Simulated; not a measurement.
# Si2PH7: results and run times by method

Si2PH7 (SMILES [SiH3]P[SiH3]) has 10 atoms, and is taken here as neutral and with spin multiplicity 3, which need not be its ground state. A run at the PBE0/def2-TZVPD level (192 basis functions) took 30 s, on 2 threads of an Arm Neoverse V2.

Neighbour distances: Si–P 2.28 Å, P–H 1.43 Å, Si–H 1.49 Å. Single point, computed with an electronic-structure code. Settings: def2-TZVPD (192 functions); unrestricted. PBE0 took 30 s on 2 threads of an Arm Neoverse V2. Result: energy −924.00148 hartree.

Another geometry was used too. Neighbour distances: Si–P 2.23 Å, P–H 1.38 Å, Si–H 1.46 to 1.47 Å. Single point, computed with an electronic-structure code. Settings: def2-SVP (89 functions); unrestricted; no search from other starts. r²SCAN-D4 took 3.6 s on 2 threads of an Arm Neoverse V2. Result: energy −923.95982 hartree.

The PBE0/def2-TZVPD run was launched with `dft run input.yaml --threads 2 --pin off --max-ram 4350MiB --events-out events.jsonl --progress --plain --runs-dir runs`.

Times are wall-clock times, each measured once on a shared host, where other jobs can slow it. The times of the program are those of a development build of December 2026. Unless noted, its times include a search for a lower state from other starts. The results hold for the settings shown, and need not be converged.
